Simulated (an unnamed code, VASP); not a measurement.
# What r²SCAN cost for Rb2NaH3

The system is a crystal of composition Rb2NaH3. A relaxation of cell and atoms at the r²SCAN+rVV10 level (6 atoms, 8×8×8 k mesh) took 59 s in the unnamed code, on 2 threads of an AMD EPYC 7R43 (Zen 3).

Starting cell: 6 atoms, space group Immm, edges of 8.087 Å, angles of 151.8°, 147.5° and 43.6°, 22.32 Å³ per atom. Relaxation of cell and atoms, computed with the unnamed code. Settings: plane waves to 500 eV with PAW; an 8×8×8 k mesh; no spin polarisation. r²SCAN+rVV10 took 59 s on 2 threads of an AMD EPYC 7R43 (Zen 3). Result: relaxed volume 22.44 Å³/atom, gap 2.59 eV.

Starting cell: 6 atoms, space group Immm, edges of 8.357 Å, angles of 151.3°, 146.4° and 44.7°, 25.76 Å³ per atom. Relaxation of cell and atoms, computed with VASP 6.6.1. Settings: plane waves to 500 eV with PAW (H, Na_pv, Rb_sv); a 6×6×6 k mesh; no spin polarisation; PBEsol with 1 MPI rank on an Intel Xeon. Result: relaxed volume 22.31 Å³/atom, gap 2.16 eV.

The r²SCAN+rVV10 run was launched with `dft run input.yaml --threads 2 --pin off --max-ram 2211MiB --backend cpu --events-out ev --progress --plain --runs-dir out`.

Each time is the wall time of a single run on a shared host, where other jobs can slow it. The unnamed code was a development build of December 2026, and later builds may differ in speed. Gaps are read on the k mesh, which can miss the band edges. Results belong to these settings; their convergence is not shown here.
